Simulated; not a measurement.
# Cu2Zn: results and run times by method

The system is a crystal of composition Cu2Zn. A relaxation of cell and atoms at the r²SCAN level (6 atoms, 4×4×4 k mesh) finished in 90 s, on 1 thread of an Arm Neoverse V2. Every run below took under five minutes.

Starting cell: 6 atoms, space group Pn-3m, edges of 4.262 Å, angles of 90°, 12.90 Å³ per atom. Relaxations of cell and atoms, run with an electronic-structure code. Settings: a 4×4×4 k mesh; no spin polarisation.

| Method | Basis | Relaxed volume (Å³/atom) | Gap (eV) | Wall time | Hardware |
| --- | --- | --- | --- | --- | --- |
| PBE | PAW, 420 eV | 24.22 | none | 60 s | 1 thread, Arm Neoverse V1 |
| r²SCAN | PAW, 500 eV | 22.64 | none | 90 s | 1 thread, Arm Neoverse V2 |

No ratio is drawn from the two times, since the runs differ in hardware and settings.

The r²SCAN run was launched with `dft run input.yaml --threads 1 --pin off --max-ram 3072MiB --backend cpu --events-out ev --progress --plain --runs-dir out`.

Times are wall-clock times, each measured once on a host shared with other jobs, which makes it rough. The program was a development build of December 2026, and later builds may differ in speed. Results belong to these settings; their convergence is not shown here.
